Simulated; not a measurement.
CH4BrSi2: results and run times by method

CH4BrSi2 (SMILES Br[Si]1C[SiH2]1) has 8 atoms, and is taken here as neutral and with spin multiplicity 2. A run at the CCSD(T)/def2-SVP level (102 basis functions) needed 20 s, on 2 threads of an Intel Xeon Platinum 8375C (Ice Lake). Every run below took under a minute.

Neighbour distances include: Si–Br 2.25 Å, Si–Si 2.30 Å, Si–C 1.89 to 1.93 Å, Si–H 1.49 Å. Single points, run with an electronic-structure code. Settings: unrestricted. Each one ran with 2 threads of an Intel Xeon Platinum 8375C (Ice Lake).

Method   Basis                       Energy (hartree)  Correlation energy (hartree)  Wall time  Notes
MP2      def2-TZVPP (219 functions)  −3191.14809       −0.66145                      13 s       20 frozen orbitals
CCSD(T)  def2-SVP (102 functions)    −3190.52304       −0.60229                      20 s       20 frozen orbitals

No ratio is drawn from the two times, since the runs differ in settings.

Another geometry was used too. Neighbour distances include: Si–Br 2.32 Å, Si–Si 2.37 Å, Si–C 1.91 to 1.94 Å, Si–H 1.46 Å. Single point, run with an electronic-structure code. Settings: def2-SVP (102 functions); unrestricted; no search from other starts. r²SCAN-D4 took 2.6 s on 2 threads of an Intel Xeon Platinum 8375C (Ice Lake). Result: energy −3193.01322 hartree.

The CCSD(T)/def2-SVP run was launched with:
    dft run input.yaml --threads 2 --pin off --max-ram 4350MiB --events-out events.jsonl --progress --plain --runs-dir runs

Times are wall-clock times, each measured once on a shared host, where other jobs can slow it. The times of the program are those of a development build of December 2026. Unless noted, its times include a search for a lower state from other starts. The results hold for the settings shown, and need not be converged.
